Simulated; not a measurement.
Timings for GeS: PBE, HSE06 and more

The system is a crystal of composition GeS. A run at the HSE06 level (2 atoms, 6×6×6 k mesh) took 90 s, on 2 threads of an Intel Xeon Platinum 8488C (Sapphire Rapids).

Cell: 2 atoms, space group Fm-3m, edges of 3.814 Å, angles of 60°, 19.61 Å³ per atom. Single points with forces and stress, computed with an electronic-structure code. Settings: no spin polarisation.

Method  Basis        k mesh  Gap (eV)  Pressure (GPa)  Wall time  Hardware                                                Notes
PBE     PAW, 420 eV  6×6×6   0.21      1.2             0.91 s     4 threads, Arm Neoverse N1                              also fields on a grid
r²SCAN  PAW, 500 eV  8×8×8   0.11      0.0             4.0 s      2 threads, Intel Xeon Platinum 8488C (Sapphire Rapids)  also bands on a path
HSE06   PAW, 420 eV  6×6×6   0.07      0.3             90 s       2 threads, Intel Xeon Platinum 8488C (Sapphire Rapids)  also bands on a path

No ratio to PBE is drawn for r²SCAN or HSE06, since the runs differ in hardware and settings. From PBE to HSE06 the gap goes from 0.21 to 0.07 eV.

The HSE06 run was launched with:
    dft run input.yaml --threads 2 --pin off --max-ram 2211MiB --backend cpu --events-out ev --progress --plain --runs-dir out

Each time is the wall time of a single run on a shared host, where other jobs can slow it. The times of the program are those of a development build of December 2026. Gaps are read on the k mesh, which can miss the band edges. Results belong to these settings; their convergence is not shown here.
